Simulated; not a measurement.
# C13H24S3Ti: results and run times by method

C13H24S3Ti has 41 atoms, and is taken here with a charge of +1 and with spin multiplicity 2. A run at the PBE0-D4/def2-TZVP level (703 basis functions) took 14 s, on one NVIDIA H100 GPU and 2 threads of an AMD EPYC 7R13 (Zen 3). Every run below took under a minute.

Neighbour distances include: Ti–S 2.30 to 2.35 Å, Ti–C 2.36 to 2.74 Å, C–S 1.83 Å, C–C 1.42 to 1.50 Å. Single points, computed with an electronic-structure code. Settings: def2-TZVP (703 functions); unrestricted; no search from other starts; density fitting. Each one ran with one NVIDIA H100 GPU and 2 threads of an AMD EPYC 7R13 (Zen 3).
- PBE-D4 (started from an earlier run): 16 s; energy −2552.63895 hartree
- B97M-V (started from an earlier run): 19 s; energy −2553.52785 hartree
- PBE0-D4: 14 s; energy −2552.79969 hartree

No ratio to PBE-D4 is drawn for B97M-V or PBE0-D4, because of different settings or a start from an earlier run.

The PBE0-D4 run was launched with `dft run in.yaml --threads 2 --pin off --events-out ev --progress --plain --max-ram 32768MiB --backend cuda --devices 0, --max-vram 18GiB`.

Each time is the wall time of a single run on a shared host, where other jobs can slow it. Other jobs may have used the GPU too. The program was a development build of December 2026, and later builds may differ in speed. The results hold for the settings shown, and need not be converged.
